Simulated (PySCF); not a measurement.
# C6H5O2 at 2 levels of theory: results, times and hardware

C6H5O2 (SMILES C=CCC#CC(=O)[O-]) has 13 atoms, and is taken here with a charge of −1 and with spin multiplicity 1. An NMR calculation at the PBE0/pcSseg-1 level (161 basis functions) finished in 22 s in PySCF, on 1 thread of an AMD EPYC 7B13 (Zen 3). Every run below took under a minute.

Neighbour distances: C–O 1.24 Å, C–C 1.20 to 1.52 Å, C–H 1.08 to 1.10 Å. NMR calculations with field gradients and a triplet excitation, computed with PySCF 2.14.0 (with in-house routines). Settings: density fitting. Hardware for each run: 1 thread of an AMD EPYC 7B13 (Zen 3).

| Method | Basis | Mean C shielding (ppm) | Mean H shielding (ppm) | HOMO–LUMO gap (eV) | Wall time | Notes |
| --- | --- | --- | --- | --- | --- | --- |
| revPBE | 6-311+G(2d,p) (246 functions) | 86.4 | 27.30 | 3.79 | 26 s | continuum solvent, chloroform |
| PBE0 | pcSseg-1 (161 functions) | 84.8 | 27.37 | 4.58 | 22 s | also fields on a grid |

No cost ratio is given, since the runs differ in settings.

Times are wall-clock times, each measured once on a host shared with other jobs, which makes it rough. The results hold for the settings shown, and need not be converged.
